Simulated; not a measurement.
# What PBE and r²SCAN cost for Hf2O

The system is a crystal of composition Hf2O. A run at the r²SCAN level (12 atoms, 6×6×6 k mesh) took 88 s, on 1 thread of an Intel Xeon 6975P-C (Granite Rapids). Every run below took under five minutes.

Cell: 12 atoms, space group Pbcn, edges of 5.149, 6.536 and 5.540 Å, angles of 90°, 15.54 Å³ per atom. Single points with forces and stress, run with an electronic-structure code. Settings: a 6×6×6 k mesh; no spin polarisation. Hardware for each run: 1 thread of an Intel Xeon 6975P-C (Granite Rapids).

| Method | Basis | Gap (eV) | Pressure (GPa) | Largest force (eV/Å) | Wall time | Notes |
| --- | --- | --- | --- | --- | --- | --- |
| PBE | PAW, 420 eV | none | 0.0 | 0.002 | 3.5 min | also bands on a path, DOS, populations and fields on a grid |
| r²SCAN | PAW, 500 eV | none | −3.3 | 0.062 | 88 s |  |

No ratio is drawn from the two times, since the runs differ in settings.

The r²SCAN run was launched with `dft run input.yaml --threads 1 --pin off --max-ram 2560MiB --backend cpu --events-out ev --progress --plain --runs-dir out`.

Times are wall-clock times, each measured once on a host shared with other jobs, which makes it rough. The times of the program are those of a development build of December 2026. The results hold for the settings shown, and need not be converged.
